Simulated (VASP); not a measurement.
# What PBE and HSE06 cost for Pt2TeSe2

The system is a crystal of composition Pt2TeSe2. A run at the HSE06 level (5 atoms, 4×4×4 k mesh) took 69 min in VASP, with 1 MPI rank on an Intel Xeon.

Cell: 5 atoms, space group R-3m, edges of 3.836, 3.836 and 9.178 Å, angles of 77.9°, 102.1° and 120°, 22.70 Å³ per atom. Single points with forces and stress, computed with VASP 6.6.1. Settings: no spin polarisation.

| Method | Basis | k mesh | Gap (eV) | Pressure (GPa) | Largest force (eV/Å) | Wall time | Hardware |
| --- | --- | --- | --- | --- | --- | --- | --- |
| PBE | PAW (Pt, Se, Te), 500 eV | 6×6×6 | none | −7.3 | 1.269 | 94 s | 1 MPI rank, AMD EPYC (Zen 5) |
| HSE06 | PAW (Pt, Se, Te), 400 eV | 4×4×4 | none | −11.6 | 1.350 | 69 min | 1 MPI rank, Intel Xeon |

No ratio is drawn from the two times, since the runs differ in hardware and settings. The forces show that the atoms are well away from equilibrium. The time of HSE06 includes a first step with PBE, which took 29 s.

Each step of the HSE06 run was launched with `mpirun -np 1 vasp_std > vasp.out`.

Times are wall-clock times, each measured once on a shared host, where other jobs can slow it. The 4×4×4 mesh is coarse, and a denser one would cost more. The results hold for the settings shown, and need not be converged.
